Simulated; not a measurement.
What PBE and CCSD(T) cost for C2H8Sn

C2H8Sn (SMILES [CH3][SnH2][CH3]) has 11 atoms, and is taken here as neutral and with spin multiplicity 3, which need not be its ground state. A run at the CCSD(T)/def2-SVP level (94 basis functions) took 3.3 min, on 1 thread of an Arm Neoverse V1.

Neighbour distances: Sn–C 2.14 Å, Sn–H 1.71 Å, C–H 1.09 Å. Single points, run with an electronic-structure code. Settings: def2-SVP (94 functions); unrestricted; core potential. Each one ran with 1 thread of an Arm Neoverse V1.

Method     Energy (hartree)  Correlation energy (hartree)  Wall time  Notes
PBE        −294.85206        –                             45 s
SVWN5      −293.84826        –                             28 s
r²SCAN     −295.00483        –                             72 s
HF         −293.39364        –                             38 s
B3LYP      −295.05895        –                             45 s
CAM-B3LYP  −294.89924        –                             72 s
PBE0       −294.88000        –                             29 s
MP2        −293.79897        −0.40533                      27 s       6 frozen orbitals
CCSD(T)    −293.86897        −0.47533                      3.3 min    6 frozen orbitals

No ratio to PBE is drawn for the higher levels, because of different settings or searches for a lower state. MP2 gives 85 % of the correlation energy of CCSD(T).

The CCSD(T) run was launched with:
    dft run run.yaml --threads 1 --pin off --max-ram 2610MiB --events-out events.jsonl --progress --plain --runs-dir runs

Each time is the wall time of a single run on a host shared with other jobs, which makes it rough. The times of the program are those of a development build of December 2026. Unless noted, its times include a search for a lower state from other starts. The results hold for the settings shown, and need not be converged.
